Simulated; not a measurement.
# What HF and r²SCAN cost for ZnSiPO

ZnSiPO has 4 atoms, and is taken here with a charge of −1 and with spin multiplicity 1. A run at the r²SCAN-D4/def2-SVPD level (105 basis functions) finished in 7.2 s, on 1 thread of an AMD EPYC (Zen 3). Every run below took under ten seconds.

Neighbour distances include: Zn–P 2.54 Å, Zn–O 2.20 Å, Si–P 2.13 Å, P–O 1.88 Å. Single points, computed with an electronic-structure code. Each run used 1 thread of an AMD EPYC (Zen 3).

| Method | Basis | Energy (hartree) | Wall time | Notes |
| --- | --- | --- | --- | --- |
| r²SCAN-D4 | def2-SVPD (105 functions) | −2484.88844 | 7.2 s | no search from other starts |
| HF | STO-3G (41 functions) | −2453.37727 | 6.6 s |  |

No cost ratio is given, since the runs differ in settings.

The r²SCAN-D4/def2-SVPD run was launched with `dft run input.yaml --threads 1 --pin off --max-ram 2610MiB --events-out events.jsonl --progress --plain --runs-dir runs`.

Each time is the wall time of a single run on a host shared with other jobs, which makes it rough. The program was a development build of December 2026, and later builds may differ in speed. Unless noted, its times include a search for a lower state from other starts. Results belong to these settings; their convergence is not shown here.
